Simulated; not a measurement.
# Timings for CH4FSn: HF and r²SCAN

CH4FSn (SMILES F.[CH2][SnH]) has 7 atoms, and is taken here as neutral and with spin multiplicity 2. A run at the r²SCAN-D4/def2-SVP level (74 basis functions) took 11 s, on 1 thread of an Intel Xeon at 2.5 GHz (Skylake/Cascade Lake).

Neighbour distances: Sn–C 2.17 Å, Sn–H 1.87 Å, F–H 0.95 Å, C–H 1.09 Å. No bond of normal length joins CH3Sn and HF, which come within 1.75 Å. Single points, computed with an electronic-structure code. Settings: unrestricted. Each run used 1 thread of an Intel Xeon at 2.5 GHz (Skylake/Cascade Lake).

| Method | Basis | Energy (hartree) | Wall time | Notes |
| --- | --- | --- | --- | --- |
| r²SCAN-D4 | def2-SVP (74 functions) | −354.45213 | 11 s | no search from other starts; core potential |
| HF | STO-3G (41 functions) | −6100.90550 | 12 s |  |

No cost ratio is given, since the runs differ in settings. ⟨S²⟩ of the unrestricted determinant reaches 1.06, against 0.75 for a pure spin state. A busy host probably lengthened the runs of r²SCAN-D4/def2-SVP and HF/STO-3G.

The r²SCAN-D4/def2-SVP run was launched with `dft run input.yaml --threads 1 --pin off --max-ram 2610MiB --events-out events.jsonl --progress --plain --runs-dir runs`.

Times are wall-clock times, each measured once on a host shared with other jobs, which makes it rough. The times of the program are those of a development build of December 2026. Unless noted, its times include a search for a lower state from other starts. The results hold for the settings shown, and need not be converged.
